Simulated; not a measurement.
# C2H8GaN at 3 levels of theory: results, times and hardware

C2H8GaN has 12 atoms, and is taken here as neutral and with spin multiplicity 3, which need not be its ground state. A run at the PBE0-D4/def2-TZVP level (189 basis functions) took 3.5 s, on 4 threads of an Arm Neoverse V2. Every run below took under ten seconds.

Neighbour distances: Ga–N 1.82 Å, C–N 1.45 Å, Ga–H 1.56 Å, C–H 1.10 to 1.11 Å. Single points, run with an electronic-structure code. Settings: def2-TZVP (189 functions); unrestricted; no search from other starts. Hardware for each run: 4 threads of an Arm Neoverse V2.
- PBE-D4 (started from an earlier run): 3.1 s; energy −2060.06028 hartree
- r²SCAN-D4 (started from an earlier run): 5.5 s; energy −2060.44621 hartree
- PBE0-D4: 3.5 s; energy −2060.11939 hartree

No ratio to PBE-D4 is drawn for r²SCAN-D4 or PBE0-D4, because of different settings or a start from an earlier run.

The PBE0-D4 run was launched with `dft run in.yaml --threads 4 --pin off --events-out ev --progress --plain --max-ram 3916MiB`.

Each time is the wall time of a single run on a host shared with other jobs, which makes it rough. The program was a development build of December 2026, and later builds may differ in speed. The results hold for the settings shown, and need not be converged.
